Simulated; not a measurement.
# What PBE and CCSDT(Q) cost for BGeH3

BGeH3 has 5 atoms, and is taken here as neutral and with spin multiplicity 5, which need not be its ground state. A run at the CCSDT(Q)/cc-pVTZ level (115 basis functions) needed 48 s, on one NVIDIA H100 GPU and 2 threads of an AMD EPYC 7R13 (Zen 3).

Neighbour distances: B–Ge 2.04 Å, Ge–H 1.54 Å. Single points, computed with an electronic-structure code. Settings: unrestricted.

| Method | Basis | Energy (hartree) | Correlation energy (hartree) | Wall time | Hardware | Notes |
| --- | --- | --- | --- | --- | --- | --- |
| PBE | cc-pVTZ (115 functions) | −2102.98122 | – | 20 s | 1 × NVIDIA H100 + 2 threads, AMD EPYC 7R13 (Zen 3) |  |
| r²SCAN | cc-pVTZ (115 functions) | −2103.33412 | – | 16 s | 1 × NVIDIA H100 + 2 threads, AMD EPYC 7R13 (Zen 3) |  |
| HF | cc-pVTZ (115 functions) | −2101.56490 | – | 6.0 s | 1 thread, AMD EPYC 7R13 (Zen 3) |  |
| B3LYP | cc-pVTZ (115 functions) | −2103.38964 | – | 12 s | 1 × NVIDIA H100 + 2 threads, AMD EPYC 7R13 (Zen 3) |  |
| PBE0 | cc-pVTZ (115 functions) | −2103.04737 | – | 16 s | 1 × NVIDIA H100 + 2 threads, AMD EPYC 7R13 (Zen 3) |  |
| ωB97M-V | cc-pVTZ (115 functions) | −2103.19006 | – | 23 s | 1 × NVIDIA H100 + 2 threads, AMD EPYC 7R13 (Zen 3) |  |
| B2PLYP | cc-pVTZ (115 functions) | −2102.88905 | – | 14 s | 1 × NVIDIA H100 + 2 threads, AMD EPYC 7R13 (Zen 3) | 15 frozen orbitals |
| MP2 | cc-pVDZ (56 functions) | −2101.61679 | −0.13215 | 2.6 s | 1 thread, Arm Neoverse V1 | 10 frozen orbitals; also forces |
| RPA@PBE | cc-pVTZ (115 functions) | −2101.87207 | −0.34864 | 12 s | 1 × NVIDIA H100 + 2 threads, AMD EPYC 7R13 (Zen 3) | 15 frozen orbitals |
| CCSD(T) | cc-pVTZ (115 functions) | −2101.74020 | −0.17528 | 16 s | 1 × NVIDIA H100 + 2 threads, AMD EPYC 7R13 (Zen 3) | 15 frozen orbitals |
| CCSDT(Q) | cc-pVTZ (115 functions) | −2101.74153 | −0.17660 | 48 s | 1 × NVIDIA H100 + 2 threads, AMD EPYC 7R13 (Zen 3) | 15 frozen orbitals |

No ratio to PBE/cc-pVTZ is drawn for the higher levels, because of different hardware or settings or searches for a lower state. CCSDT(Q)/cc-pVTZ lies 1.33 millihartree below CCSD(T)/cc-pVTZ. A busy host probably lengthened the run of CCSD(T)/cc-pVTZ.

The CCSDT(Q)/cc-pVTZ run was launched with `dft run in.yaml --threads 2 --pin off --events-out ev --progress --plain --max-ram 24576MiB --backend cuda --devices 0, --max-vram 18GiB`.

Times are wall-clock times, each measured once on a host shared with other jobs, which makes it rough. Other jobs may have used the GPU too. The times of the program are those of a development build of December 2026. Unless noted, its times include a search for a lower state from other starts. Results belong to these settings; their convergence is not shown here.
